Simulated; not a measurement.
# CH7NO2Si: results and run times by method

CH7NO2Si (SMILES N[SiH](O)CO) has 12 atoms, and is taken here as neutral and with spin multiplicity 1. A run at the CCSD(T)/def2-TZVPP level (264 basis functions) took 2.6 min, on 4 threads of an Arm Neoverse V2.

Neighbour distances include: Si–O 1.64 Å, Si–N 1.73 Å, Si–C 1.88 Å, C–O 1.43 Å. Single points, run with an electronic-structure code. Each run used 4 threads of an Arm Neoverse V2.

| Method | Basis | Energy (hartree) | Correlation energy (hartree) | HOMO–LUMO gap (eV) | Dipole (D) | Wall time | Notes |
| --- | --- | --- | --- | --- | --- | --- | --- |
| LDA | def2-TZVPP (264 functions) | −534.13267 | – | 5.40 | – | 1.1 s |  |
| revPBE-D4 | def2-TZVPP (264 functions) | −537.08770 | – | 5.49 | – | 1.6 s |  |
| B97M-V | def2-TZVPP (264 functions) | −537.07633 | – | 6.12 | – | 8.0 s |  |
| r²SCAN-D4 | def2-TZVPP (264 functions) | −537.05456 | – | 6.36 | 2.08 | 4.1 s | also forces |
| CAM-B3LYP-D4 | def2-TZVPP (264 functions) | −537.13025 | – | 10.08 | – | 2.8 s |  |
| HSE06-D4 | def2-TZVPP (264 functions) | −536.79910 | – | 7.06 | – | 2.7 s |  |
| PBE0-D4 | def2-TZVPP (264 functions) | −536.81826 | – | 7.83 | – | 2.3 s |  |
| PBE-QIDH | def2-TZVPP (264 functions) | −536.69725 | – | – | – | 4.7 s | 9 frozen orbitals |
| MP2 | def2-QZVPP (508 functions) | −536.34237 | −1.07093 | – | – | 19 s | 9 frozen orbitals |
| RPA@PBE | def2-TZVPP (264 functions) | −536.77800 | −1.58770 | – | – | 4.6 s | 9 frozen orbitals |
| CCSD(T) | def2-TZVPP (264 functions) | −536.31574 | −1.06574 | – | – | 2.6 min | 9 frozen orbitals |

On like hardware and at like settings, PBE-QIDH/def2-TZVPP took about 4.5 times as long as LDA/def2-TZVPP, RPA@PBE/def2-TZVPP about 4.3 times and CCSD(T)/def2-TZVPP about 150 times. No ratio to LDA/def2-TZVPP is drawn for r²SCAN-D4/def2-TZVPP or MP2/def2-QZVPP, since the runs differ in settings.

The CCSD(T)/def2-TZVPP run was launched with `dft run in.yaml --threads 4 --pin off --events-out ev --progress --plain --max-ram 10444MiB`.

Each time is the wall time of a single run on a shared host, where other jobs can slow it. The program was a development build of December 2026, and later builds may differ in speed. Unless noted, its times include a search for a lower state from other starts. The results hold for the settings shown, and need not be converged.
